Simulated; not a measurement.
# What PBE and B3LYP cost for Si4O5

Si4O5 has 9 atoms, and is taken here as neutral and with spin multiplicity 1. A run at the B3LYP-D4/def2-TZVPD level (372 basis functions) finished in 20 s, on 4 threads of an Arm Neoverse V1, building on an earlier run.

Neighbour distances: Si–Si 2.59 to 2.69 Å, Si–O 1.57 to 1.75 Å. Single points, run with an electronic-structure code. Settings: def2-TZVPD (372 functions); no search from other starts. Each run used 4 threads of an Arm Neoverse V1.

| Method | Energy (hartree) | HOMO–LUMO gap (eV) | Wall time | Notes |
| --- | --- | --- | --- | --- |
| PBE-D4 | −1533.56096 | 0.92 | 9.5 s | started from an earlier run |
| B3LYP-D4 | −1534.56777 | 2.22 | 20 s | started from an earlier run |
| PBE0-D4 | −1533.60548 | 2.55 | 19 s |  |

No ratio to PBE-D4 is drawn for B3LYP-D4 or PBE0-D4, because of different settings or a start from an earlier run.

The B3LYP-D4 run was launched with `dft run in.yaml --threads 4 --pin off --events-out ev --progress --plain --max-ram 6963MiB`.

Each time is the wall time of a single run on a shared host, where other jobs can slow it. The times of the program are those of a development build of December 2026. The results hold for the settings shown, and need not be converged.
